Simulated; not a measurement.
# What r²SCAN and PBE0 cost for BeSiH3OF

BeSiH3OF (SMILES [BeH][O][SiH2]F) has 7 atoms, and is taken here as neutral and with spin multiplicity 3, which need not be its ground state. A run at the PBE0/def2-TZVPD level (172 basis functions) needed 50 s, on 2 threads of an Intel Xeon at 2.7 GHz. Every run below took under a minute.

Neighbour distances include: Si–F 1.62 Å, Si–O 1.64 Å, Be–O 1.43 Å, Si–H 1.48 Å. Single point, computed with an electronic-structure code. Settings: def2-TZVPD (172 functions); unrestricted. PBE0 took 50 s on 2 threads of an Intel Xeon at 2.7 GHz. Result: energy −480.77740 hartree.

Another geometry was used too. Neighbour distances include: Si–F 1.61 Å, Si–O 1.60 Å, Be–O 1.41 Å, Si–H 1.45 Å. Single point, run with an electronic-structure code. Settings: def2-SVP (70 functions); unrestricted; no search from other starts. r²SCAN-D4 took 4.8 s on 2 threads of an Intel Xeon at 2.7 GHz. Result: energy −480.62945 hartree.

The PBE0/def2-TZVPD run was launched with `dft run input.yaml --threads 2 --pin off --max-ram 4350MiB --events-out events.jsonl --progress --plain --runs-dir runs`.

Each time is the wall time of a single run on a shared host, where other jobs can slow it. The times of the program are those of a development build of December 2026. Unless noted, its times include a search for a lower state from other starts. Results belong to these settings; their convergence is not shown here.
